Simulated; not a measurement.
# What PBE and PBE0 cost for Si18H28

Si18H28 has 46 atoms, and is taken here with a charge of +1 and with spin multiplicity 2. A run at the PBE0-D4/def2-TZVP level (834 basis functions) took 19 s, on one NVIDIA H100 GPU and 2 threads of an AMD EPYC 7R13 (Zen 3).

Neighbour distances: Si–Si 2.35 to 2.39 Å, Si–H 1.51 to 1.52 Å. Single points, computed with an electronic-structure code. Settings: def2-TZVP (834 functions); unrestricted; no search from other starts; density fitting. Each run used one NVIDIA H100 GPU and 2 threads of an AMD EPYC 7R13 (Zen 3).

| Method | Energy (hartree) | Wall time | Notes |
| --- | --- | --- | --- |
| PBE-D4 | −5225.07548 | 16 s | started from an earlier run |
| r²SCAN-D4 | −5227.24117 | 22 s | started from an earlier run |
| HF | −5216.96336 | 25 s | started from an earlier run |
| BHLYP-D4 | −5227.74270 | 72 s | started from an earlier run |
| PBE0-D4 | −5225.58164 | 19 s |  |
| r²SCANh-D4 | −5227.21089 | 21 s | started from an earlier run |

No ratio to PBE-D4 is drawn for the higher levels, because of different settings or a start from an earlier run.

The PBE0-D4 run was launched with `dft run in.yaml --threads 2 --pin off --events-out ev --progress --plain --max-ram 32768MiB --backend cuda --devices 0, --max-vram 18GiB`.

Times are wall-clock times, each measured once on a shared host, where other jobs can slow it. Other jobs may have used the GPU too. The program was a development build of December 2026, and later builds may differ in speed. Results belong to these settings; their convergence is not shown here.
